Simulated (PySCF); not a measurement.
# What PBE and TPSS cost for YH2O

YH2O has 4 atoms, and is taken here with a charge of +3 and with spin multiplicity 1. A run at the TPSS level (55 basis functions) took 1.8 s in PySCF, on 2 threads of an Intel Xeon Platinum 8488C (Sapphire Rapids), building on an earlier run.

Neighbour distances: Y–O 2.14 Å, O–H 1.00 Å. Single points with forces, run with PySCF 2.14.0. Settings: Y def2-SVP with ECP28, O def2-SVP, H def2-SVP (55 functions); density fitting; started from an earlier run. Each run used 2 threads of an Intel Xeon Platinum 8488C (Sapphire Rapids).
- PBE: 1.3 s; energy −113.24082 hartree, HOMO–LUMO gap 4.63 eV
- TPSS: 1.8 s; energy −113.33277 hartree, HOMO–LUMO gap 4.90 eV

No cost ratio is given, because of a start from an earlier run.

The TPSS run was launched with `OMP_NUM_THREADS=2 python run.py`.

Times are wall-clock times, each measured once on a host shared with other jobs, which makes it rough. The results hold for the settings shown, and need not be converged.
